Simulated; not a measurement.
# ScAgSe2: results and run times by method

The system is a crystal of composition ScAgSe2. A relaxation of cell and atoms at the r²SCAN+rVV10 level (8 atoms, 6×4×4 k mesh) finished in 2.5 min, on 4 threads of an Arm Neoverse V1.

Starting cell: 8 atoms, space group Pmmn, edges of 3.885, 5.269 and 8.164 Å, angles of 90°, 20.89 Å³ per atom. Relaxation of cell and atoms, computed with an electronic-structure code. Settings: plane waves to 500 eV with PAW; a 6×4×4 k mesh; no spin polarisation. r²SCAN+rVV10 took 2.5 min on 4 threads of an Arm Neoverse V1. Result: relaxed volume 21.78 Å³/atom, gap 0.70 eV.

Starting cell: 8 atoms, space group P1, edges of 3.889, 5.290 and 8.088 Å, angles of 90.2°, 89.9° and 88.8°, 20.79 Å³ per atom. Relaxation of cell and atoms, computed with an electronic-structure code. Further output: fields on a grid. Settings: plane waves to 420 eV with PAW; a 4×4×2 k mesh; no spin polarisation. PBEsol took 53 s on 4 threads of an Arm Neoverse V1. Result: relaxed volume 20.95 Å³/atom, gap 0.50 eV.

The r²SCAN+rVV10 run was launched with `dft run input.yaml --threads 4 --pin off --max-ram 4608MiB --backend cpu --events-out ev --progress --plain --runs-dir out`.

Times are wall-clock times, each measured once on a host shared with other jobs, which makes it rough. The times of the program are those of a development build of December 2026. Gaps are read on the k mesh, which can miss the band edges. Results belong to these settings; their convergence is not shown here.
